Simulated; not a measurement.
HfSnO4 at 4 levels of theory: results, times and hardware

The system is a crystal of composition HfSnO4. A run at the HSE06 level (12 atoms, 4×4×4 k mesh) took 2.0 min, on one NVIDIA H100 GPU and 2 threads of an AMD EPYC 7R13 (Zen 3).

Cell: 12 atoms, space group Pnc2, edges of 5.220, 4.858 and 5.709 Å, angles of 90°, 12.06 Å³ per atom. Single points with forces, stress and bands on a path, run with an electronic-structure code. Settings: no spin polarisation. Each one ran with one NVIDIA H100 GPU and 2 threads of an AMD EPYC 7R13 (Zen 3).

Method  Basis        k mesh  Gap (eV)  Pressure (GPa)  Largest force (eV/Å)  Wall time  Notes
PBE     PAW, 420 eV  6×6×4   3.10      6.5             0.155                 13 s
r²SCAN  PAW, 500 eV  6×6×4   3.74      0.0             0.003                 8.4 s      also fields on a grid
HSE06   PAW, 420 eV  4×4×4   4.80      −0.6            0.123                 2.0 min
PBE0    PAW, 420 eV  4×4×4   5.53      −0.6            0.129                 1.9 min

No ratio to PBE is drawn for r²SCAN, HSE06 or PBE0, since the runs differ in settings.

Starting cell: 12 atoms, space group Pnc2, edges of 5.275, 4.900 and 5.782 Å, angles of 90°, 12.45 Å³ per atom. Relaxation of cell and atoms, computed with an electronic-structure code. Settings: plane waves to 500 eV with PAW; a 4×6×4 k mesh; no spin polarisation. r²SCAN took 40 s on one NVIDIA H100 GPU and 2 threads of an AMD EPYC 7R13 (Zen 3). Result: relaxed volume 12.06 Å³/atom, gap 3.74 eV.

Times are wall-clock times, each measured once on a shared host, where other jobs can slow it. Other jobs may have used the GPU too. The program was a development build of December 2026, and later builds may differ in speed. Gaps are read on the k mesh, which can miss the band edges. Results belong to these settings; their convergence is not shown here.
